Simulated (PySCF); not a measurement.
# YH5O: results and run times by method

YH5O has 7 atoms, and is taken here as neutral and with spin multiplicity 1. A run at the ωB97X level (70 basis functions) finished in 2.3 s in PySCF, on 2 threads of an Arm Neoverse V2, building on an earlier run.

Neighbour distances: Y–O 2.28 Å, Y–H 1.99 to 2.29 Å, O–H 0.96 to 1.03 Å. Single points with forces, run with PySCF 2.14.0. Settings: Y def2-SVP with ECP28, H def2-SVP, O def2-SVP (70 functions); density fitting; started from an earlier run. Hardware for each run: 2 threads of an Arm Neoverse V2.
- TPSS: 3.3 s; energy −116.45399 hartree, HOMO–LUMO gap 3.89 eV, dipole 4.09 D
- ωB97X: 2.3 s; energy −116.42342 hartree, HOMO–LUMO gap 9.99 eV, dipole 4.21 D

No ratio is drawn from the two times, because of a start from an earlier run.

The ωB97X run was launched with `OMP_NUM_THREADS=2 python run.py`.

Each time is the wall time of a single run on a shared host, where other jobs can slow it. Results belong to these settings; their convergence is not shown here.
